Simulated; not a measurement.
C2H8ClGaSe at 12 levels of theory: results, times and hardware

C2H8ClGaSe (SMILES [CH3][Ga-]([CH3])([Cl])[SeH2+]) has 13 atoms, and is taken here as neutral and with spin multiplicity 1. A run at the RPA@PBE/def2-TZVPP level (312 basis functions) needed 13 s, on 4 threads of an Arm Neoverse V1. Every run below took under a minute.

Neighbour distances include: Ga–Se 2.79 Å, Ga–Cl 2.21 Å, Ga–C 1.97 Å, Se–H 1.47 Å. Single points, run with an electronic-structure code. Hardware for each run: 4 threads of an Arm Neoverse V1.

Method      Basis                        Energy (hartree)  Correlation energy (hartree)  HOMO–LUMO gap (eV)  Dipole (D)  Wall time  Notes
LDA         def2-TZVPP (312 functions)   −4859.02801       –                             4.54                –           2.7 s
BLYP-D4     def2-TZVPP (312 functions)   −4867.82089       –                             4.41                –           4.6 s
B97M-V      def2-TZVPP (312 functions)   −4866.83225       –                             5.01                –           21 s
r²SCAN-D4   def2-TZVPP (312 functions)   −4867.65693       –                             5.00                3.42        12 s       also forces
HF          aug-pcseg-2 (444 functions)  −4863.12661       –                             –                   –           12 s
HSE06-D4    def2-TZVPP (312 functions)   −4866.96370       –                             5.89                –           10 s
PBE0-D4     def2-TZVPP (312 functions)   −4866.97511       –                             6.67                –           9.5 s
r²SCAN0-D4  def2-TZVPP (312 functions)   −4867.61530       –                             7.00                –           15 s
PBE-QIDH    def2-TZVPP (312 functions)   −4866.22241       –                             –                   –           16 s       25 frozen orbitals
MP2         def2-TZVPP (312 functions)   −4864.17909       −1.07645                      –                   –           11 s       25 frozen orbitals
RPA@PBE     def2-TZVPP (312 functions)   −4864.76478       −1.74092                      –                   –           13 s       25 frozen orbitals
CCSD(T)     def2-SVP (150 functions)     −4863.27782       −0.96609                      –                   –           45 s       25 frozen orbitals

On like hardware and at like settings, PBE-QIDH/def2-TZVPP took about 5.7 times as long as LDA/def2-TZVPP, MP2/def2-TZVPP about 3.9 times and RPA@PBE/def2-TZVPP about 4.8 times. No ratio to LDA/def2-TZVPP is drawn for r²SCAN-D4/def2-TZVPP or CCSD(T)/def2-SVP, since the runs differ in settings.

The RPA@PBE/def2-TZVPP run was launched with:
    dft run in.yaml --threads 4 --pin off --events-out ev --progress --plain --max-ram 11315MiB

Times are wall-clock times, each measured once on a shared host, where other jobs can slow it. The program was a development build of December 2026, and later builds may differ in speed. Unless noted, its times include a search for a lower state from other starts. The results hold for the settings shown, and need not be converged.
